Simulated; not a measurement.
# What PBE and r²SCAN cost for ZrGeCl3

The system is a crystal of composition ZrGeCl3. A run at the r²SCAN level (10 atoms, 4×10×4 k mesh) needed 3.7 min, on 1 thread of an Arm Neoverse N1. Every run below took under ten minutes.

Cell: 10 atoms, space group Pmma, edges of 9.970, 3.234 and 7.631 Å, angles of 90°, 24.61 Å³ per atom. Single points with forces and stress, computed with an electronic-structure code. Settings: a 4×10×4 k mesh; no spin polarisation. Each run used 1 thread of an Arm Neoverse N1.

| Method | Basis | Gap (eV) | Pressure (GPa) | Largest force (eV/Å) | Wall time | Notes |
| --- | --- | --- | --- | --- | --- | --- |
| PBE | PAW, 420 eV | none | 0.0 | 0.002 | 8.1 min | also bands on a path, DOS, Bader charges, populations and fields on a grid |
| r²SCAN | PAW, 500 eV | none | −0.7 | 0.036 | 3.7 min |  |

No ratio is drawn from the two times, since the runs differ in settings.

The r²SCAN run was launched with `dft run input.yaml --threads 1 --pin off --max-ram 2560MiB --backend cpu --events-out ev --progress --plain --runs-dir out`.

Each time is the wall time of a single run on a shared host, where other jobs can slow it. The program was a development build of December 2026, and later builds may differ in speed. Results belong to these settings; their convergence is not shown here.
